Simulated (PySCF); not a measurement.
# C4H6N2: results and run times by method

C4H6N2 (SMILES [H]N=CC(C)C#N) has 12 atoms, and is taken here as neutral and with spin multiplicity 1. An NMR calculation at the PBE0/pcSseg-1 level (132 basis functions) finished in 15 s in PySCF, on 1 thread of an Intel Xeon Platinum 8488C (Sapphire Rapids). Every run below took under a minute.

Neighbour distances: C–N 1.14 to 1.25 Å, C–C 1.45 to 1.53 Å, N–H 1.02 Å, C–H 1.09 to 1.10 Å. NMR calculations, run with PySCF 2.14.0 (with in-house routines). Settings: density fitting. Each one ran with 1 thread of an Intel Xeon Platinum 8488C (Sapphire Rapids).

| Method | Basis | Mean C shielding (ppm) | Mean H shielding (ppm) | HOMO–LUMO gap (eV) | Wall time | Notes |
| --- | --- | --- | --- | --- | --- | --- |
| HCTH407 | pcSseg-1 (132 functions) | 98.5 | 27.21 | 4.67 | 23 s | also fields on a grid |
| OLYP | 6-31++G** (144 functions) | 115.0 | 27.41 | 4.66 | 48 s | also field gradients and a triplet excitation |
| PBE0 | pcSseg-1 (132 functions) | 98.9 | 27.21 | 7.25 | 15 s | also field gradients |

No ratio to HCTH407/pcSseg-1 is drawn for PBE0/pcSseg-1, since the runs differ in settings.

Each time is the wall time of a single run on a host shared with other jobs, which makes it rough. The results hold for the settings shown, and need not be converged.
